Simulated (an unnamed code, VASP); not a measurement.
# Timings for PtTe: PBE, HSE06 and more

The system is a crystal of composition PtTe. A run at the HSE06 level (4 atoms, 6×6×6 k mesh) took 3.8 min in the unnamed code, on one NVIDIA H100 GPU and 2 threads of an AMD EPYC 7R13 (Zen 3).

Cell: 4 atoms, space group R-3m, edges of 7.043 Å, angles of 32.7°, 22.65 Å³ per atom. Single points with forces and stress, computed with the unnamed code. Settings: a 6×6×6 k mesh; no spin polarisation.

| Method | Basis | Gap (eV) | Pressure (GPa) | Largest force (eV/Å) | Wall time | Hardware | Notes |
| --- | --- | --- | --- | --- | --- | --- | --- |
| PBE | PAW, 420 eV | none | 5.1 | 0.324 | 6.0 s | 1 thread, Arm Neoverse V1 |  |
| r²SCAN | PAW, 500 eV | none | 2.7 | 0.102 | 13 s | 1 thread, virtual AMD Turin (Zen 5) |  |
| HSE06 | PAW, 420 eV | none | 0.6 | 0.172 | 3.8 min | 1 × NVIDIA H100 + 2 threads, AMD EPYC 7R13 (Zen 3) | also bands on a path |
| PBE0 | PAW, 420 eV | none | 0.5 | 0.269 | 1.7 min | 1 × NVIDIA H100 + 2 threads, AMD EPYC 7R13 (Zen 3) |  |

No ratio to PBE is drawn for r²SCAN, HSE06 or PBE0, since the runs differ in hardware and settings.

The cell is the same as above. Single points with forces and stress, run with VASP 6.6.1.

| Method | Basis | k mesh | Gap (eV) | Pressure (GPa) | Largest force (eV/Å) | Net moment (μB) | Hardware | Notes |
| --- | --- | --- | --- | --- | --- | --- | --- | --- |
| PBE | PAW (Pt, Te), 520 eV | 11×11×11 | none | 4.7 | 0.342 | – | 1 MPI rank, Intel Xeon Platinum 8488C (Sapphire Rapids) | no spin polarisation |
| r²SCAN | PAW (Pt, Te), 520 eV | 12×12×12 | none | 2.6 | 0.097 | – | 1 × NVIDIA H100 + 1 MPI rank, AMD EPYC 7R13 (Zen 3) | no spin polarisation |
| r²SCAN+U | PAW (Pt, Te), 550 eV | 6×6×6 | – | 2.5 | 0.202 | 1.00 | 1 MPI rank, Intel Xeon | U = 1 eV on Pt; spin-polarised; total moment held; also populations |
| HSE06 | PAW (Pt, Te), 450 eV | 4×4×4 | none | 0.2 | 0.282 | 0.00 | 1 MPI rank, Intel Xeon Platinum 8488C (Sapphire Rapids) | PRECFOCK = Fast; spin-polarised; also populations and fields on a grid |

The starting cell is the same as above. Relaxations of cell and atoms, run with the unnamed code. Settings: an 8×8×8 k mesh; no spin polarisation. Hardware for each run: 2 threads of an Intel Xeon Platinum 8488C (Sapphire Rapids).

| Method | Basis | Relaxed volume (Å³/atom) | Gap (eV) | Wall time |
| --- | --- | --- | --- | --- |
| PBE-D4 | PAW, 420 eV | 22.34 | none | 24 s |
| r²SCAN | PAW (an earlier set), 500 eV | 23.61 | none | 72 s |

No ratio is drawn from the two times, since the runs differ in settings.

The r²SCAN (unnamed code, relaxation) run was launched with `dft run input.yaml --threads 2 --pin off --max-ram 5632MiB --backend cpu --events-out ev --progress --plain --runs-dir out`.

Each time is the wall time of a single run on a shared host, where other jobs can slow it. Other jobs may have used the GPU too. The unnamed code was a development build of December 2026, and later builds may differ in speed. The 4×4×4 mesh is coarse, and a denser one would cost more. Results belong to these settings; their convergence is not shown here.
